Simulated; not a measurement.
# C2H6O3: results and run times by method

C2H6O3 has 11 atoms, and is taken here with a charge of −1 and with spin multiplicity 2. A run at the B2GP-PLYP/pcseg-2 level (234 basis functions) needed 64 s, on 4 threads of an Arm Neoverse V1. Every run below took under five minutes.

Neighbour distances: C–O 1.38 to 1.41 Å, O–H 0.96 to 0.97 Å, C–H 1.09 to 1.10 Å. Single points with forces, run with an electronic-structure code. Settings: unrestricted. Hardware for each run: 4 threads of an Arm Neoverse V1.
- B3LYP5 (aug-cc-pVTZ, 368 functions): 79 s; energy −305.44362 hartree
- B2GP-PLYP (pcseg-2, 234 functions; 5 frozen orbitals): 64 s; energy −305.25872 hartree

No cost ratio is given, since the runs differ in settings.

The B2GP-PLYP/pcseg-2 run was launched with `dft run in.yaml --threads 4 --pin off --events-out ev --progress --plain --max-ram 10444MiB`.

Times are wall-clock times, each measured once on a shared host, where other jobs can slow it. The program was a development build of December 2026, and later builds may differ in speed. Unless noted, its times include a search for a lower state from other starts. Results belong to these settings; their convergence is not shown here.
